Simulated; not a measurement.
# Pt20: results and run times by method

Pt20 has 20 atoms, and is taken here as neutral and with spin multiplicity 1. A run at the MP2/def2-SVP level (640 basis functions) needed 2.2 min, on one NVIDIA H100 GPU and 5 threads of an AMD EPYC 7R13 (Zen 3), building on an earlier run. Every run below took under five minutes.

Neighbour distances: Pt–Pt 2.50 to 2.73 Å. Single points, computed with an electronic-structure code. Settings: no search from other starts; core potential; started from an earlier run. Hardware for each run: one NVIDIA H100 GPU and 5 threads of an AMD EPYC 7R13 (Zen 3).

| Method | Basis | Energy (hartree) | Correlation energy (hartree) | HOMO–LUMO gap (eV) | Dipole (D) | Wall time | Notes |
| --- | --- | --- | --- | --- | --- | --- | --- |
| BLYP-D4 | def2-TZVP (800 functions) | −2387.70855 | – | 0.08 | – | 19 s | density fitting |
| PBE-D4 | def2-TZVP (800 functions) | −2388.89007 | – | 0.08 | 0.87 | 19 s | density fitting; also forces |
| r²SCAN-D4 | def2-TZVP (800 functions) | −2388.85674 | – | 0.09 | – | 23 s | density fitting |
| PBE0-D4 | def2-TZVP (800 functions) | −2387.39363 | – | 1.00 | – | 27 s | density fitting |
| MP2 | def2-SVP (640 functions) | −2376.52179 | −8.73520 | – | – | 2.2 min | no frozen orbitals |

No ratio to PBE-D4/def2-TZVP is drawn for r²SCAN-D4/def2-TZVP, PBE0-D4/def2-TZVP or MP2/def2-SVP, since the runs differ in settings.

The MP2/def2-SVP run was launched with `dft run in.yaml --threads 5 --pin off --events-out ev --progress --plain --max-ram 66560MiB --backend cuda --devices 0, --max-vram 37GiB`.

Times are wall-clock times, each measured once on a shared host, where other jobs can slow it. Other jobs may have used the GPU too. The times of the program are those of a development build of December 2026. Results belong to these settings; their convergence is not shown here.
